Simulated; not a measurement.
HfGe10 at 6 levels of theory: results, times and hardware

HfGe10 has 11 atoms, and is taken here as neutral and with spin multiplicity 1. A run at the RPA@PBE/def2-TZVP level (520 basis functions) took 16 s, on one NVIDIA H100 GPU and 2 threads of an AMD EPYC 7R13 (Zen 3), building on an earlier run.

Neighbour distances: Hf–Ge 2.60 to 3.06 Å, Ge–Ge 2.47 to 3.00 Å. Single points, run with an electronic-structure code. Settings: core potential. Each one ran with one NVIDIA H100 GPU and 2 threads of an AMD EPYC 7R13 (Zen 3).

Method     Basis                        Energy (hartree)  Correlation energy (hartree)  HOMO–LUMO gap (eV)  Dipole (D)  Wall time  Notes
PBE-D4     def2-TZVP (520 functions)    −20815.30418      –                             0.95                3.23        8.0 s      no search from other starts; density fitting; started from an earlier run; also forces
r²SCAN-D4  def2-TZVP (520 functions)    −20818.26585      –                             1.07                –           7.5 s      no search from other starts; density fitting; started from an earlier run
HF         def2-TZVP (520 functions)    −20801.17632      –                             5.26                –           6.5 s      no search from other starts; density fitting; started from an earlier run
PBE0-D4    def2-mTZVPP (396 functions)  −20815.69012      –                             –                   –           7.0 s      density fitting
MP2        def2-TZVP (520 functions)    −20804.10407      −2.92734                      –                   –           13 s       90 frozen orbitals; no search from other starts; started from an earlier run
RPA@PBE    def2-TZVP (520 functions)    −20804.93553      −4.00875                      –                   –           16 s       90 frozen orbitals; no search from other starts; started from an earlier run

No ratio to PBE-D4/def2-TZVP is drawn for the higher levels, since the runs differ in settings.

The RPA@PBE/def2-TZVP run was launched with:
    dft run in.yaml --threads 2 --pin off --events-out ev --progress --plain --max-ram 32768MiB --backend cuda --devices 0, --max-vram 18GiB

Each time is the wall time of a single run on a host shared with other jobs, which makes it rough. Other jobs may have used the GPU too. The program was a development build of December 2026, and later builds may differ in speed. Unless noted, its times include a search for a lower state from other starts. Results belong to these settings; their convergence is not shown here.
